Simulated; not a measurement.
# CaB15N16: results and run times by method

The system is a supercell of composition CaB15N16 with a charge of −1 per cell. A run at the HSE06 level (32 atoms, 1×1×1 shifted k mesh) needed 8.8 s, on 8 threads of an Arm Neoverse V1, building on an earlier run. Every run below took under ten seconds.

Cell: 32 atoms, edges of 6.277 Å, angles of 109.5°, 5.95 Å³ per atom. Single points with forces, computed with an electronic-structure code. Settings: a 1×1×1 shifted k mesh; no spin polarisation. Each run used 8 threads of an Arm Neoverse V1.
- PBE (plane waves to 550 eV with PAW (an earlier set)): 1.5 s; gap 6.03 eV, largest force 0.003 eV/Å
- r²SCAN (plane waves to 500 eV with PAW (an earlier set)): 2.0 s; gap 6.61 eV, largest force 0.145 eV/Å
- HSE06 (plane waves to 420 eV with PAW (an earlier set); started from an earlier run; also populations and analysis of states): 8.8 s; gap 7.72 eV, largest force 0.102 eV/Å

No ratio to PBE is drawn for r²SCAN or HSE06, since the runs differ in settings.

The HSE06 run was launched with `dft run input.yaml --threads 8 --pin off --max-ram 19783MiB --backend cpu --events-out ev --progress --plain --runs-dir out`.

Each time is the wall time of a single run on a host shared with other jobs, which makes it rough. The times of the program are those of a development build of December 2026. Gaps lie between the cell's highest filled and lowest empty level on the k mesh. The 1×1×1 mesh is coarse, and a denser one would cost more. The results hold for the settings shown, and need not be converged.
